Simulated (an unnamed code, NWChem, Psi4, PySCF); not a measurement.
Timings for AlH3S: PBE, CCSD(T) and more

AlH3S (SMILES [AlH2][SH]) has 5 atoms, and is taken here as neutral and with spin multiplicity 3, which need not be its ground state. A run at the CCSD(T)/def2-TZVP level (92 basis functions) finished in 39 s in the unnamed code, on 1 thread of an Arm Neoverse V1.

Neighbour distances: Al–S 2.18 Å, S–H 1.34 Å, Al–H 1.58 Å. Single points, run with the unnamed code. Settings: unrestricted. Hardware for each run: 1 thread of an Arm Neoverse V1.

Method    Basis                     Energy (hartree)  Correlation energy (hartree)  Wall time  Notes
PBE       def2-TZVP (92 functions)  −641.98292        –                             24 s
revPBE    def2-TZVP (92 functions)  −642.17447        –                             25 s
r²SCAN    def2-TZVP (92 functions)  −642.23795        –                             60 s
HF        def2-TZVP (92 functions)  −641.08074        –                             8.1 s
B3LYP     def2-TZVP (92 functions)  −642.33254        –                             34 s
HSE06     def2-TZVP (92 functions)  −642.01726        –                             48 s
PBE0      def2-TZVP (92 functions)  −642.03075        –                             35 s
PBE-QIDH  def2-TZVP (92 functions)  −641.84673        –                             23 s       10 frozen orbitals
MP2       def2-TZVP (92 functions)  −641.30352        −0.22278                      7.5 s      10 frozen orbitals
RPA@PBE   def2-TZVP (92 functions)  −641.52854        −0.52077                      35 s       10 frozen orbitals
CCSD(T)   def2-TZVP (92 functions)  −641.35762        −0.27688                      39 s       10 frozen orbitals
CCSDT     STO-3G (21 functions)     −633.77323        −0.06999                      1.1 s      10 frozen orbitals
CCSDT(Q)  STO-3G (21 functions)     −633.77322        −0.06999                      1.2 s      10 frozen orbitals
CCSDTQ    STO-3G (21 functions)     −633.77321        −0.06998                      26 s       10 frozen orbitals
full CI   STO-3G (21 functions)     −633.77320        –                             2.2 s      10 frozen orbitals

No ratio to PBE/def2-TZVP is drawn for the higher levels, because of different settings or searches for a lower state. MP2/def2-TZVP gives 80 % of the correlation energy of CCSD(T)/def2-TZVP.

The geometry is the same as above. Single points, run with Psi4 1.11. Settings: def2-TZVP (92 functions); unrestricted.

Method      Energy (hartree)  Correlation energy (hartree)  Dipole (D)  Hardware                                              Notes
M06-L       −642.27636        –                             3.01        1 thread, Intel Xeon Platinum 8559C (Emerald Rapids)  also forces
HF          −641.03848        –                             3.32        1 thread, Intel Xeon Platinum 8259CL (Cascade Lake)   also forces
PBE0        −642.03029        –                             5.31        1 thread, Intel Xeon Platinum 8559C (Emerald Rapids)
DSD-PBEP86  −641.69476        –                             –           1 thread, Intel Xeon Platinum 8259CL (Cascade Lake)   10 frozen orbitals; density fitting for correlation
MP2         −641.28107        −0.24259                      –           1 thread, Intel Xeon Platinum 8259CL (Cascade Lake)   10 frozen orbitals
MP3         −641.31216        −0.27368                      –           1 thread, Intel Xeon Platinum 8259CL (Cascade Lake)   10 frozen orbitals
CCSD(T)     −641.33508        −0.29660                      –           1 thread, Intel Xeon Platinum 8259CL (Cascade Lake)   10 frozen orbitals

MP2 gives 82 % of the correlation energy of CCSD(T). The T1 diagnostic reaches 0.076, so coupled cluster is less dependable here than usual.

The geometry is the same as above. Single points, computed with PySCF 2.14.0. Settings: STO-6G (21 functions); unrestricted. Each run used 1 thread of an AMD EPYC 7R43 (Zen 3).

Method   Energy (hartree)  Correlation energy (hartree)  Dipole (D)  Notes
PBE0     −639.57534        –                             5.73
B2PLYP   −639.51672        –                             –           10 frozen orbitals
MP2      −638.71027        −0.04351                      –           10 frozen orbitals
CISD     −638.73327        −0.06651                      –           10 frozen orbitals
CCSD(T)  −638.73631        −0.06955                      –           10 frozen orbitals
CCSDT    −638.73651        −0.06975                      –           10 frozen orbitals

CCSDT lies 0.20 millihartree below CCSD(T).

The geometry is the same as above. Single points, run with NWChem 7.3.0. Settings: def2-TZVP (92 functions); unrestricted.

Method  Energy (hartree)  Correlation energy (hartree)  Dipole (D)  Hardware                                       Notes
SVWN5   −639.83175        –                             5.15        1 thread, Intel Xeon 6975P-C (Granite Rapids)
r²SCAN  −642.23306        –                             5.35        1 thread, Intel Xeon 6975P-C (Granite Rapids)
HF      −641.08074        –                             5.69        1 thread, AMD EPYC 7R43 (Zen 3)
PBE0    −642.03029        –                             5.31        1 thread, Intel Xeon 6975P-C (Granite Rapids)
B2PLYP  −642.02949        –                             –           1 thread, Intel Xeon 6975P-C (Granite Rapids)  10 frozen orbitals
MP2     −641.30352        −0.22278                      –           1 thread, AMD EPYC 7R43 (Zen 3)                10 frozen orbitals

The CCSD(T)/def2-TZVP (unnamed code) run was launched with:
    dft run job.yaml --threads 1 --pin off --max-ram 3480MiB --events-out events.jsonl --progress --plain --runs-dir runs

Times are wall-clock times, each measured once on a host shared with other jobs, which makes it rough. The unnamed code was a development build of December 2026, and later builds may differ in speed. Unless noted, its times include a search for a lower state from other starts. Results belong to these settings; their convergence is not shown here.
